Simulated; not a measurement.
# InBGeSiH4 at 2 levels of theory: results, times and hardware

InBGeSiH4 has 8 atoms, and is taken here as neutral and with spin multiplicity 3, which need not be its ground state. A run at the PBE0/def2-TZVPD level (226 basis functions) finished in 16 s, on 2 threads of an Intel Xeon 6975P-C (Granite Rapids). Every run below took under a minute.

Neighbour distances include: In–Ge 2.98 Å, Ge–Si 2.25 Å, B–Si 1.99 Å, Si–H 1.49 Å. Single point, computed with an electronic-structure code. Settings: def2-TZVPD (226 functions); unrestricted; core potential. PBE0 took 16 s on 2 threads of an Intel Xeon 6975P-C (Granite Rapids). Result: energy −2583.40331 hartree.

Another geometry was used too. Neighbour distances include: In–Ge 2.92 Å, Ge–Si 2.24 Å, B–Si 2.00 Å, Si–H 1.49 Å. Single point, run with an electronic-structure code. Settings: def2-SVP (110 functions); unrestricted; no search from other starts; core potential. r²SCAN-D4 took 2.6 s on 2 threads of an Intel Xeon 6975P-C (Granite Rapids). Result: energy −2583.46748 hartree.

The PBE0/def2-TZVPD run was launched with `dft run input.yaml --threads 2 --pin off --max-ram 4350MiB --events-out events.jsonl --progress --plain --runs-dir runs`.

Times are wall-clock times, each measured once on a shared host, where other jobs can slow it. The program was a development build of December 2026, and later builds may differ in speed. Unless noted, its times include a search for a lower state from other starts. The results hold for the settings shown, and need not be converged.
